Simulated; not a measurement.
# Si3O6: results and run times by method

Si3O6 has 9 atoms, and is taken here as neutral and with spin multiplicity 1. A run at the CCSD(T)/def2-SVP level (138 basis functions) took 8.0 s, on 4 threads of an Intel Xeon 6975P-C (Granite Rapids), building on an earlier run. Every run below took under ten seconds.

Neighbour distances: Si–Si 2.38 Å, Si–O 1.51 to 1.68 Å. Single points, run with an electronic-structure code. Settings: no search from other starts. Each run used 4 threads of an Intel Xeon 6975P-C (Granite Rapids).

| Method | Basis | Energy (hartree) | Correlation energy (hartree) | HOMO–LUMO gap (eV) | Wall time | Notes |
| --- | --- | --- | --- | --- | --- | --- |
| PBE-D4 | def2-TZVP (297 functions) | −1319.52950 | – | 4.23 | 1.9 s | started from an earlier run |
| B97M-V | def2-TZVP (297 functions) | −1320.05945 | – | 4.89 | 5.5 s | started from an earlier run |
| r²SCAN-D4 | def2-TZVP (297 functions) | −1320.13943 | – | 4.87 | 3.5 s | started from an earlier run |
| HF | 6-31G (93 functions) | −1315.72132 | – | 13.92 | 0.40 s |  |
| B3LYP-D4 | 6-31G (93 functions) | −1319.70231 | – | 6.11 | 0.90 s |  |
| PBE0-D4 | def2-TZVP (297 functions) | −1319.57905 | – | 6.73 | 6.0 s | started from an earlier run; also forces |
| r²SCAN0-D4 | def2-TZVP (297 functions) | −1320.04290 | – | 7.15 | 5.5 s | started from an earlier run |
| PBE-QIDH | def2-TZVP (297 functions) | −1319.26035 | – | – | 7.0 s | 21 frozen orbitals; started from an earlier run |
| MP2 | def2-TZVP (297 functions) | −1318.26858 | −1.70634 | – | 4.8 s | 21 frozen orbitals; started from an earlier run |
| RPA@PBE | def2-TZVP (297 functions) | −1318.97636 | −2.55056 | – | 6.0 s | 21 frozen orbitals; started from an earlier run |
| CCSD(T) | def2-SVP (138 functions) | −1317.00944 | −1.39380 | – | 8.0 s | 21 frozen orbitals; started from an earlier run |

No ratio to PBE-D4/def2-TZVP is drawn for the higher levels, because of different settings or a start from an earlier run.

The CCSD(T)/def2-SVP run was launched with `dft run in.yaml --threads 4 --pin off --events-out ev --progress --plain --max-ram 4787MiB`.

Each time is the wall time of a single run on a host shared with other jobs, which makes it rough. The times of the program are those of a development build of December 2026. The results hold for the settings shown, and need not be converged.
